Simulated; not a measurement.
# GeSiCl: results and run times by method

GeSiCl has 3 atoms, and is taken here with a charge of +1 and with spin multiplicity 3, which need not be its ground state. A run at the CCSDT(Q)/cc-pVDZ level (63 basis functions) finished in 66 s, on 1 thread of an Arm Neoverse V1.

Neighbour distances: Ge–Cl 2.42 Å, Ge–Si 2.37 Å, Si–Cl 2.27 Å. Single points, run with an electronic-structure code. Settings: cc-pVDZ (63 functions); unrestricted. Each one ran with 1 thread of an Arm Neoverse V1.

| Method | Energy (hartree) | Correlation energy (hartree) | Wall time | Notes |
| --- | --- | --- | --- | --- |
| PBE | −2825.71740 | – | 3.0 s |  |
| r²SCAN | −2826.28444 | – | 9.0 s | also forces |
| HF | −2823.48392 | – | 3.4 s |  |
| B3LYP | −2826.43348 | – | 4.3 s |  |
| BHLYP | −2826.33548 | – | 6.0 s |  |
| r²SCAN0 | −2826.25528 | – | 10 s |  |
| B2PLYP | −2825.66999 | – | 7.0 s | 24 frozen orbitals |
| MP2 | −2823.74022 | −0.25630 | 4.8 s | 24 frozen orbitals; also forces |
| RPA@PBE | −2823.91071 | −0.46294 | 4.4 s | 24 frozen orbitals |
| CCSD(T) | −2823.78942 | −0.30550 | 3.9 s | 24 frozen orbitals |
| CCSDT(Q) | −2823.79242 | −0.30849 | 66 s | 24 frozen orbitals |

No ratio to PBE is drawn for the higher levels, because of different settings or searches for a lower state. CCSDT(Q) lies 3.00 millihartree below CCSD(T).

The CCSDT(Q) run was launched with `dft run in.yaml --threads 1 --pin off --events-out ev --progress --plain --max-ram 2393MiB`.

Each time is the wall time of a single run on a host shared with other jobs, which makes it rough. The times of the program are those of a development build of December 2026. Unless noted, its times include a search for a lower state from other starts. The results hold for the settings shown, and need not be converged.
